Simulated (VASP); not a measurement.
# The cost of calculations on TlGa

The system is a crystal of composition TlGa. A relaxation of cell and atoms at the r²SCAN level (4 atoms, 6×6×6 k mesh) needed 45 min in VASP, with 1 MPI rank on an Intel Xeon.

Starting cell: 4 atoms, space group P4/mmm, edges of 4.843, 4.843 and 4.144 Å, angles of 90°, 24.30 Å³ per atom. Relaxation of cell and atoms, computed with VASP 6.6.1. Settings: plane waves to 600 eV with PAW (Ga_d, Tl_d); a 6×6×6 k mesh; no spin polarisation. r²SCAN took 45 min with 1 MPI rank on an Intel Xeon. Result: relaxed volume 24.54 Å³/atom, no gap.

The time of r²SCAN includes a first step with PBE, which took 60 s.

Another cell: 4 atoms, space group P4/mmm, edges of 4.886, 4.886 and 4.182 Å, angles of 90°, 24.96 Å³ per atom. Single point with forces and stress, run with VASP 6.6.1. Settings: plane waves to 500 eV with PAW (Ga_d, Tl_d); a 7×7×8 k mesh; no spin polarisation. PBE took 79 s with 1 MPI rank on an AMD EPYC (Zen 5). Result: no gap, pressure 0.7 GPa.

Each step of the r²SCAN run was launched with `mpirun -np 1 vasp_std > vasp.out`.

Times are wall-clock times, each measured once on a host shared with other jobs, which makes it rough. The results hold for the settings shown, and need not be converged.
